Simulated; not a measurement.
The cost of calculations on CH2Ru

CH2Ru has 4 atoms, and is taken here as neutral and with spin multiplicity 5, which need not be its ground state. A run at the CCSDT(Q)/def2-SVP level (55 basis functions) finished in 27 s, on one NVIDIA H100 GPU and 2 threads of an AMD EPYC 7R13 (Zen 3).

Neighbour distances: Ru–C 1.89 Å, C–H 1.09 Å. Single points, run with an electronic-structure code. Settings: def2-SVP (55 functions); unrestricted; core potential.

Method    Energy (hartree)  Correlation energy (hartree)  Dipole (D)  Wall time  Hardware                                            Notes
PBE       −133.98484        –                             –           13 s       1 thread, AMD EPYC 7R13 (Zen 3)
r²SCAN    −134.03415        –                             1.67        39 s       1 thread, AMD EPYC 7R13 (Zen 3)                     also forces
HF        −133.01016        –                             –           6.5 s      1 thread, AMD EPYC 7R13 (Zen 3)
B3LYP     −134.04942        –                             –           6.5 s      1 thread, AMD EPYC 7R13 (Zen 3)
PBE0      −133.95363        –                             1.92        5.5 s      1 thread, AMD EPYC 7R13 (Zen 3)                     also forces
ωB97M-V   −133.88974        –                             2.20        25 s       1 thread, AMD EPYC 7R13 (Zen 3)                     also forces
B2PLYP    −133.75410        –                             –           8.5 s      1 thread, AMD EPYC 7R13 (Zen 3)                     5 frozen orbitals
RPA@PBE   −133.47061        −0.50239                      –           14 s       1 thread, AMD EPYC 7R13 (Zen 3)                     5 frozen orbitals
CCSDT(Q)  −133.33415        −0.32399                      –           27 s       1 × NVIDIA H100 + 2 threads, AMD EPYC 7R13 (Zen 3)  5 frozen orbitals

No ratio to PBE is drawn for the higher levels, because of different hardware or settings or searches for a lower state. The T1 diagnostic reaches 0.061, so coupled cluster is less dependable here than usual.

The CCSDT(Q) run was launched with:
    dft run in.yaml --threads 2 --pin off --events-out ev --progress --plain --max-ram 24576MiB --backend cuda --devices 0, --max-vram 18GiB

Times are wall-clock times, each measured once on a shared host, where other jobs can slow it. Other jobs may have used the GPU too. The times of the program are those of a development build of December 2026. Unless noted, its times include a search for a lower state from other starts. The results hold for the settings shown, and need not be converged.
